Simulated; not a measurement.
# How long does CCSD(T) take for B2PNH?

B2PNH has 5 atoms, and is taken here with a charge of +1 and with spin multiplicity 3, which need not be its ground state. A run at the CCSD(T)/def2-TZVPP level (149 basis functions) finished in 18 s, on 1 thread of an Arm Neoverse V2.

Neighbour distances: B–P 1.85 Å, B–N 1.29 to 1.31 Å, B–H 1.18 Å. Single points, run with an electronic-structure code. Settings: unrestricted. Hardware for each run: 1 thread of an Arm Neoverse V2.

| Method | Basis | Energy (hartree) | Correlation energy (hartree) | Wall time | Notes |
| --- | --- | --- | --- | --- | --- |
| PBE0 | def2-TZVPD (163 functions) | −445.87347 | – | 8.1 s | also forces |
| CCSD(T) | def2-TZVPP (149 functions) | −445.43475 | −0.48330 | 18 s | 8 frozen orbitals |

No ratio is drawn from the two times, since the runs differ in settings.

The CCSD(T)/def2-TZVPP run was launched with `dft run input.yaml --threads 1 --pin off --max-ram 2610MiB --events-out events.jsonl --progress --plain --runs-dir runs`.

Times are wall-clock times, each measured once on a host shared with other jobs, which makes it rough. The program was a development build of December 2026, and later builds may differ in speed. Unless noted, its times include a search for a lower state from other starts. Results belong to these settings; their convergence is not shown here.
